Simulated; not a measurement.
Timings for Ti3Si: PBE and r²SCAN

The system is a crystal of composition Ti3Si. A relaxation of cell and atoms at the r²SCAN level (8 atoms, 8×8×8 k mesh) needed 2.2 min, on 1 thread of an Arm Neoverse V1. Every run below took under five minutes.

Starting cell: 8 atoms, space group Pm-3n, edges of 5.015 Å, angles of 90°, 15.76 Å³ per atom. Relaxations of cell and atoms, run with an electronic-structure code. Settings: an 8×8×8 k mesh; no spin polarisation. Hardware for each run: 1 thread of an Arm Neoverse V1.

Method  Basis        Relaxed volume (Å³/atom)  Gap (eV)  Wall time
PBE     PAW, 420 eV  15.61                     none      58 s
r²SCAN  PAW, 500 eV  15.49                     none      2.2 min

No ratio is drawn from the two times, since the runs differ in settings.

The r²SCAN run was launched with:
    dft run input.yaml --threads 1 --pin off --max-ram 3072MiB --backend cpu --events-out ev --progress --plain --runs-dir out

Each time is the wall time of a single run on a host shared with other jobs, which makes it rough. The times of the program are those of a development build of December 2026. Results belong to these settings; their convergence is not shown here.
